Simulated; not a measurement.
# The cost of calculations on VOBr2

The system is a crystal of composition VOBr2. A run at the r²SCAN level (8 atoms, 6×6×6 k mesh) took 2.0 min, on 1 thread of an Intel Xeon 6975P-C (Granite Rapids).

Cell: 8 atoms, space group Cmcm, edges of 7.486, 7.486 and 5.585 Å, angles of 90°, 90° and 49.3°, 29.67 Å³ per atom. Single points with forces, stress and populations, run with an electronic-structure code. Settings: a 6×6×6 k mesh; spin-polarised. Hardware for each run: 1 thread of an Intel Xeon 6975P-C (Granite Rapids).

| Method | Basis | Gap (eV) | Pressure (GPa) | Largest force (eV/Å) | Net moment (μB) | Wall time | Notes |
| --- | --- | --- | --- | --- | --- | --- | --- |
| PBE | PAW, 420 eV | 0.21 | 0.0 | 0.003 | 2.00 | 3.4 min | also bands on a path, DOS, Bader charges and fields on a grid |
| r²SCAN | PAW, 500 eV | 0.71 | −1.1 | 0.500 | 2.00 | 2.0 min |  |

No cost ratio is given, since the runs differ in settings.

The r²SCAN run was launched with `dft run input.yaml --threads 1 --pin off --max-ram 2560MiB --backend cpu --events-out ev --progress --plain --runs-dir out`.

Each time is the wall time of a single run on a host shared with other jobs, which makes it rough. The program was a development build of December 2026, and later builds may differ in speed. With spin, its times can include a search for a lower state. Gaps are read on the k mesh, which can miss the band edges. Some runs may not have reached the lowest state. Results belong to these settings; their convergence is not shown here.
